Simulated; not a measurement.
# Timings for La2H6O6: PBE, PBE0 and more

La2H6O6 has 14 atoms, and is taken here with a charge of −1 and with spin multiplicity 2. A run at the PBE0-D4/def2-TZVPD level (380 basis functions) took 41 s, on 4 threads of an Arm Neoverse V2. Every run below took under five minutes.

Neighbour distances: La–La 3.47 Å, La–O 2.20 to 2.68 Å, O–H 0.96 Å. Single points, computed with an electronic-structure code. Settings: def2-TZVPD (380 functions); unrestricted; no search from other starts; core potential. Hardware for each run: 4 threads of an Arm Neoverse V2.

| Method | Energy (hartree) | Wall time | Notes |
| --- | --- | --- | --- |
| PBE-D4 | −518.34714 | 23 s | started from an earlier run |
| LC-ωPBE | −518.55442 | 63 s | started from an earlier run |
| PBE0-D4 | −518.28359 | 41 s |  |

No ratio to PBE-D4 is drawn for LC-ωPBE or PBE0-D4, because of different settings or a start from an earlier run. The highest filled level lies above zero in at least one run, where the extra charge is then held only by the finite basis.

The PBE0-D4 run was launched with `dft run in.yaml --threads 4 --pin off --events-out ev --progress --plain --max-ram 4787MiB`.

Each time is the wall time of a single run on a host shared with other jobs, which makes it rough. The program was a development build of December 2026, and later builds may differ in speed. Results belong to these settings; their convergence is not shown here.
